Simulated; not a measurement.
# C5H3: results and run times by method

C5H3 has 8 atoms, and is taken here with a charge of −1 and with spin multiplicity 1. A run at the CCSD(T)/def2-TZVPPD level (236 basis functions) took 6.7 min, on 4 threads of an Arm Neoverse V2, building on an earlier run.

Neighbour distances: C–C 1.28 to 1.63 Å, C–H 1.10 to 1.11 Å. Single points, run with an electronic-structure code. Settings: no search from other starts. Hardware for each run: 4 threads of an Arm Neoverse V2.

| Method | Basis | Energy (hartree) | Correlation energy (hartree) | HOMO–LUMO gap (eV) | Wall time | Notes |
| --- | --- | --- | --- | --- | --- | --- |
| LDA | def2-TZVPD (212 functions) | −190.41754 | – | 1.18 | 0.95 s | started from an earlier run |
| PBE-D4 | def2-TZVPD (212 functions) | −191.95644 | – | 1.23 | 1.8 s | started from an earlier run; also forces |
| r²SCAN-D4 | def2-TZVPD (212 functions) | −192.07534 | – | 1.44 | 2.9 s | started from an earlier run |
| HF | STO-3G (28 functions) | −188.25782 | – | 9.16 | 0.10 s |  |
| HSE06-D4 | def2-TZVPD (212 functions) | −191.93978 | – | 2.02 | 2.2 s | started from an earlier run |
| PBE0-D4 | def2-TZVPD (212 functions) | −191.95021 | – | 2.75 | 2.5 s | started from an earlier run |
| B2PLYP | def2-TZVPD (212 functions) | −192.01276 | – | – | 3.5 s | 5 frozen orbitals; started from an earlier run |
| MP2 | def2-TZVPD (212 functions) | −191.67865 | −0.79922 | – | 2.5 s | 5 frozen orbitals; started from an earlier run |
| CCSD(T) | def2-TZVPPD (236 functions) | −191.74925 | −0.86889 | – | 6.7 min | 5 frozen orbitals; started from an earlier run |

No ratio to PBE-D4/def2-TZVPD is drawn for the higher levels, since the runs differ in settings. The highest filled level lies above zero in at least one run, where the extra charge is then held only by the finite basis.

The CCSD(T)/def2-TZVPPD run was launched with `dft run in.yaml --threads 4 --pin off --events-out ev --progress --plain --max-ram 4787MiB`.

Times are wall-clock times, each measured once on a shared host, where other jobs can slow it. The program was a development build of December 2026, and later builds may differ in speed. Results belong to these settings; their convergence is not shown here.
